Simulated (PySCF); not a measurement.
C8H8GeO2S2: results and run times by method

C8H8GeO2S2 (SMILES COC(=O)c1[c]([GeH3])sc2ccsc12) has 21 atoms, and is taken here as neutral and with spin multiplicity 1. A run at the B3LYP/def2-SVP level (248 basis functions) took 38 s in PySCF, on 1 thread of an Arm Neoverse V1.

Neighbour distances include: Ge–C 1.94 Å, C–S 1.72 to 1.73 Å, C–O 1.21 to 1.42 Å, C–C 1.36 to 1.46 Å. NMR calculation, run with PySCF 2.14.0 (with in-house routines). Settings: 6-31G* (224 functions); density fitting. ωB97X-D took 1.8 min on 1 thread of an Arm Neoverse V1. Result: mean C shielding 71.5 ppm, mean H shielding 27.55 ppm, HOMO–LUMO gap 8.37 eV.

The geometry is the same as above. Single point, computed with PySCF 2.14.0 (with in-house routines). Settings: def2-SVP (248 functions); density fitting. B3LYP took 38 s on 1 thread of an Arm Neoverse V1. Result: energy −3332.71443 hartree, HOMO–LUMO gap 4.66 eV, dipole 0.94 D.

Each time is the wall time of a single run on a host shared with other jobs, which makes it rough. The results hold for the settings shown, and need not be converged.
